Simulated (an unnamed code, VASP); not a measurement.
# Timings for GaN2H7F4: PBE and r²SCAN

The system is a periodic cell of composition GaN2H7F4. A run at the r²SCAN level (28 atoms, 4×4×3 k mesh) needed 3.8 min in VASP, on one NVIDIA H100 GPU and 1 MPI rank on an AMD EPYC 7R13 (Zen 3).

Cell: 28 atoms, space group C2/m, edges of 6.360, 6.360 and 7.577 Å, angles of 114.3°, 114.3° and 65.2°, 8.67 Å³ per atom. Single point with forces, stress and field gradients, run with VASP 6.6.1. Settings: plane waves to 580 eV with PAW (F, Ga_d, H, N); a 4×4×3 k mesh; no spin polarisation. r²SCAN took 3.8 min on one NVIDIA H100 GPU and 1 MPI rank on an AMD EPYC 7R13 (Zen 3). Result: gap 5.78 eV, pressure −3.4 GPa, largest force 0.293 eV/Å.

The time of r²SCAN includes a first step with PBE, which took 61 s. A busy host probably lengthened the run of r²SCAN.

Starting cell: 28 atoms, space group C2/m, edges of 6.360, 6.360 and 7.577 Å, angles of 114.3°, 114.3° and 65.2°, 8.67 Å³ per atom. Relaxation of the atoms, computed with the unnamed code. Further output: populations, fields on a grid and field gradients. Settings: plane waves to 420 eV with PAW; a 4×4×3 k mesh; no spin polarisation. PBE result: gap 5.15 eV.

Each step of the r²SCAN run was launched with `mpirun -np 1 vasp_std > vasp.out`.

Times are wall-clock times, each measured once on a host shared with other jobs, which makes it rough. Other jobs may have used the GPU too. Gaps are read on the k mesh, which can miss the band edges. Results belong to these settings; their convergence is not shown here.
